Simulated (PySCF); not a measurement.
# C8H8OSi: results and run times by method

C8H8OSi (SMILES C1=CC(c2ccco2)=C[SiH2]1) has 18 atoms, and is taken here as neutral and with spin multiplicity 1. An NMR calculation at the B3LYP/pcSseg-1 level (217 basis functions) finished in 73 s in PySCF, on 1 thread of an Arm Neoverse N1. Every run below took under five minutes.

Neighbour distances include: Si–C 1.86 to 1.88 Å, C–O 1.34 to 1.36 Å, C–C 1.35 to 1.49 Å, Si–H 1.50 Å. NMR calculations, run with PySCF 2.14.0 (with in-house routines). Settings: pcSseg-1 (217 functions); density fitting. Hardware for each run: 1 thread of an Arm Neoverse N1.
- B3LYP: 73 s; mean C shielding 41.2 ppm, mean H shielding 25.14 ppm, HOMO–LUMO gap 4.03 eV
- PBE0 (continuum solvent, acetonitrile): 72 s; mean C shielding 46.1 ppm, mean H shielding 24.69 ppm, HOMO–LUMO gap 4.37 eV

No ratio is drawn from the two times, since the runs differ in settings.

Times are wall-clock times, each measured once on a shared host, where other jobs can slow it. The results hold for the settings shown, and need not be converged.
